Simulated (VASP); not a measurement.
# The cost of calculations on NiSi

The system is a crystal of composition NiSi. A relaxation of cell and atoms at the r²SCAN level (2 atoms, 6×6×6 k mesh) finished in 42 s in VASP, with 1 MPI rank on an Intel Xeon 6975P-C (Granite Rapids). Every run below took under five minutes.

Starting cell: 2 atoms, space group Pm-3m, edges of 2.869 Å, angles of 90°, 11.80 Å³ per atom. Relaxations of cell and atoms, computed with VASP 6.6.1. Settings: plane waves to 600 eV with PAW (Ni, Si).

| Method | k mesh | Relaxed volume (Å³/atom) | Gap (eV) | Wall time | Hardware | Notes |
| --- | --- | --- | --- | --- | --- | --- |
| PBE | 20×20×20 | 11.43 | none | 88 s | 1 MPI rank, AMD EPYC 9R45 (Zen 5) | no spin polarisation |
| r²SCAN | 6×6×6 | 10.98 | none | 42 s | 1 MPI rank, Intel Xeon 6975P-C (Granite Rapids) | spin-polarised; also populations |

No ratio is drawn from the two times, since the runs differ in hardware and settings. The time of r²SCAN includes a first step with PBE, which took 4.3 s.

Each step of the r²SCAN run was launched with `mpirun -np 1 vasp_std > vasp.out`.

Times are wall-clock times, each measured once on a shared host, where other jobs can slow it. The results hold for the settings shown, and need not be converged.
